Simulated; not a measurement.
# How long does HSE06 take for BeAl35N35?

The system is a supercell of composition BeAl35N35. A run at the HSE06 level (71 atoms, 1×1×1 shifted k mesh) finished in 90 s, on 8 threads of an Arm Neoverse V1, building on an earlier run.

Cell: 71 atoms, edges of 9.389, 9.389 and 10.035 Å, angles of 90°, 90° and 120°, 10.79 Å³ per atom. Single points with forces, computed with an electronic-structure code. Settings: a 1×1×1 shifted k mesh; no spin polarisation. Hardware for each run: 8 threads of an Arm Neoverse V1.

| Method | Basis | Gap (eV) | Largest force (eV/Å) | Wall time | Notes |
| --- | --- | --- | --- | --- | --- |
| PBE | PAW (an earlier set), 420 eV | 3.51 | 0.031 | 5.5 s | started from an earlier run |
| r²SCAN | PAW (an earlier set), 500 eV | 3.94 | 0.231 | 12 s |  |
| HSE06 | PAW (an earlier set), 420 eV | 4.47 | 0.283 | 90 s | started from an earlier run; also populations and analysis of states |

No ratio to PBE is drawn for r²SCAN or HSE06, since the runs differ in settings. From PBE to HSE06 the gap goes from 3.51 to 4.47 eV.

The HSE06 run was launched with `dft run input.yaml --threads 8 --pin off --max-ram 19783MiB --backend cpu --events-out ev --progress --plain --runs-dir out`.

Times are wall-clock times, each measured once on a shared host, where other jobs can slow it. The program was a development build of December 2026, and later builds may differ in speed. Gaps lie between the cell's highest filled and lowest empty level on the k mesh. The 1×1×1 mesh is coarse, and a denser one would cost more. The results hold for the settings shown, and need not be converged.
